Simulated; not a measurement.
# C3H9BiO: results and run times by method

C3H9BiO (SMILES C[O][Bi]([CH3])[CH3]) has 14 atoms, and is taken here as neutral and with spin multiplicity 1. A run at the B2PLYP/def2-SVP level (127 basis functions) finished in 67 s, on 1 thread of an Intel Xeon at 2.7 GHz.

Neighbour distances: Bi–O 2.16 Å, C–Bi 2.25 to 2.26 Å, C–O 1.39 Å, C–H 1.08 to 1.10 Å. Single points with forces, computed with an electronic-structure code. Settings: core potential. Each run used 1 thread of an Intel Xeon at 2.7 GHz.
- revPBE-D3(BJ)-ATM (def2-mTZVP, 144 functions): 6.9 s; energy −409.67820 hartree, dipole 2.07 D
- HF (def2-SVP, 127 functions): 17 s; energy −407.06807 hartree, HOMO–LUMO gap 11.58 eV, dipole 2.83 D
- B3LYP (def2-SVPD, 187 functions): 53 s; energy −409.51430 hartree, HOMO–LUMO gap 5.41 eV, dipole 2.33 D
- PBE0 (def2-SVP, 127 functions): 30 s; energy −409.18532 hartree, HOMO–LUMO gap 5.91 eV, dipole 2.29 D
- B2PLYP (def2-SVP, 127 functions; 8 frozen orbitals): 67 s; energy −408.87019 hartree

At the same numerical settings on the same kind of machine, PBE0/def2-SVP took about 1.8 times as long as HF/def2-SVP. No ratio to HF/def2-SVP is drawn for B3LYP/def2-SVPD or B2PLYP/def2-SVP, since the runs differ in settings.

The B2PLYP/def2-SVP run was launched with `dft run in.yaml --threads 1 --pin off --max-ram 3480MiB --events-out events.jsonl --progress --plain --runs-dir runs`.

Times are wall-clock times, each measured once on a host shared with other jobs, which makes it rough. The program was a development build of December 2026, and later builds may differ in speed. Unless noted, its times include a search for a lower state from other starts. Results belong to these settings; their convergence is not shown here.
